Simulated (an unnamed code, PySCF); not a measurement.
# C4H8S at 7 levels of theory: results, times and hardware

C4H8S (SMILES CC1SC1C) has 13 atoms, and is taken here as neutral and with spin multiplicity 1. A run at the MP2/def2-TZVPP level (278 basis functions) took 8.4 s in the unnamed code, on 2 threads of an Intel Xeon at 2.7 GHz.

Neighbour distances: C–S 1.81 Å, C–C 1.48 to 1.50 Å, C–H 1.09 Å. NMR calculations, run with PySCF 2.14.0 (with in-house routines). Settings: pcSseg-2 (299 functions); density fitting. Hardware for each run: 1 thread of an Arm Neoverse V1.

| Method | Mean C shielding (ppm) | Mean H shielding (ppm) | HOMO–LUMO gap (eV) | Notes |
| --- | --- | --- | --- | --- |
| KT3 | 149.0 | 29.92 | 4.56 |  |
| B97-2 | 151.5 | 29.97 | 6.38 |  |
| PBE0 | 152.1 | 29.87 | 6.67 | also field gradients |
| ωB97X-D | 152.7 | 30.01 | 10.30 |  |

With matching settings and hardware, ωB97X-D took about as long as KT3. No ratio to KT3 is drawn for PBE0, since the runs differ in settings.

Another geometry was used too. Neighbour distances: C–S 1.82 Å, C–C 1.49 to 1.50 Å, C–H 1.10 Å. Single points, run with the unnamed code. Each one ran with 2 threads of an Intel Xeon at 2.7 GHz.

| Method | Basis | Energy (hartree) | Correlation energy (hartree) | Wall time | Notes |
| --- | --- | --- | --- | --- | --- |
| MP2 | def2-TZVPP (278 functions) | −554.57674 | −0.86809 | 8.4 s | 9 frozen orbitals |
| CCSD(T) | def2-SVP (114 functions) | −554.18383 | −0.78341 | 11 s | 9 frozen orbitals |

No cost ratio is given, since the runs differ in settings.

Another geometry was used too. Neighbour distances: C–S 1.81 Å, C–C 1.49 to 1.50 Å, C–H 1.09 Å. Single point, run with the unnamed code. Settings: def2-SVP (114 functions); no search from other starts. r²SCAN-D4 took 2.1 s on 2 threads of an Intel Xeon at 2.7 GHz. Result: energy −555.05294 hartree.

The MP2/def2-TZVPP run was launched with `dft run input.yaml --threads 2 --pin off --max-ram 4350MiB --events-out events.jsonl --progress --plain --runs-dir runs`.

Each time is the wall time of a single run on a host shared with other jobs, which makes it rough. The unnamed code was a development build of December 2026, and later builds may differ in speed. Unless noted, its times include a search for a lower state from other starts. The results hold for the settings shown, and need not be converged.
